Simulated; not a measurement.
# How long does HSE06 take for CaCu31O16?

The system is a supercell of composition CaCu31O16. A run at the HSE06 level (48 atoms, 1×1×1 shifted k mesh) needed 33 s, on one NVIDIA GB200 GPU and 8 threads of an Arm Neoverse V2.

Cell: 48 atoms, edges of 8.445 Å, angles of 90°, 12.55 Å³ per atom. Single point with forces, populations and analysis of states, computed with an electronic-structure code. Settings: plane waves to 420 eV with PAW; a 1×1×1 shifted k mesh; spin-polarised; symmetry off. HSE06 took 33 s on one NVIDIA GB200 GPU and 8 threads of an Arm Neoverse V2. Result: gap 0.57 eV, largest force 0.141 eV/Å, net moment 1.00 μB.

At one k point in this cell, the results of HSE06 may be off.

Starting cell: 48 atoms, edges of 8.445 Å, angles of 90°, 12.55 Å³ per atom. Its atoms' positions may differ from those above. Relaxation of the atoms, computed with an electronic-structure code. Further output: populations. Settings: plane waves to 420 eV with PAW; a 1×1×1 shifted k mesh; spin-polarised; symmetry off. PBEsol took 4.2 s on one NVIDIA GB200 GPU and 8 threads of an Arm Neoverse V2. Result: gap 0.05 eV, net moment 0.87 μB.

The HSE06 run was launched with `dft run in.yaml --threads 8 --pin off --max-ram 118750MiB --runs-dir r --events-out ev --progress --plain --backend cuda --devices 0, --max-vram 170GiB`.

Each time is the wall time of a single run on a shared host, where other jobs can slow it. Other jobs may have used the GPU too. The times of the program are those of a development build of December 2026. With spin, its times can include a search for a lower state. Gaps lie between the cell's highest filled and lowest empty level on the k mesh. The 1×1×1 mesh is coarse, and a denser one would cost more. The results hold for the settings shown, and need not be converged.
